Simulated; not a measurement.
# The cost of calculations on C4La

C4La has 5 atoms, and is taken here as neutral and with spin multiplicity 2. A run at the CCSD(T)/def2-TZVPP level (180 basis functions) took 10 min, on 4 threads of an Arm Neoverse V2, building on an earlier run.

Neighbour distances: La–C 2.47 to 2.55 Å, C–C 1.28 to 1.38 Å. Single points, computed with an electronic-structure code. Settings: unrestricted; no search from other starts; core potential; started from an earlier run. Each run used 4 threads of an Arm Neoverse V2.

| Method | Basis | Energy (hartree) | Correlation energy (hartree) | Dipole (D) | Wall time | Notes |
| --- | --- | --- | --- | --- | --- | --- |
| PBE-D4 | def2-TZVP (164 functions) | −183.71368 | – | 5.30 | 3.1 s | also forces |
| revPBE-D4 | def2-TZVP (164 functions) | −183.90568 | – | – | 3.0 s |  |
| B97M-V | def2-TZVP (164 functions) | −183.89697 | – | – | 13 s |  |
| r²SCAN-D4 | def2-TZVP (164 functions) | −183.80756 | – | – | 8.0 s |  |
| PBE0-D4 | def2-TZVP (164 functions) | −183.68630 | – | – | 3.9 s |  |
| MP2 | def2-TZVP (164 functions) | −183.25175 | −0.74793 | – | 2.3 s | 4 frozen orbitals |
| RPA@PBE | def2-TZVP (164 functions) | −183.66666 | −1.22283 | – | 4.7 s | 4 frozen orbitals |
| CCSD(T) | def2-TZVPP (180 functions) | −183.37430 | −0.86780 | – | 10 min | 4 frozen orbitals |

No ratio to PBE-D4/def2-TZVP is drawn for the higher levels, since the runs differ in settings. ⟨S²⟩ of the unrestricted determinant reaches 1.52, against 0.75 for a pure spin state. The T1 diagnostic reaches 0.063, so coupled cluster is less dependable here than usual.

The CCSD(T)/def2-TZVPP run was launched with `dft run in.yaml --threads 4 --pin off --events-out ev --progress --plain --max-ram 4787MiB`.

Each time is the wall time of a single run on a host shared with other jobs, which makes it rough. The program was a development build of December 2026, and later builds may differ in speed. The results hold for the settings shown, and need not be converged.
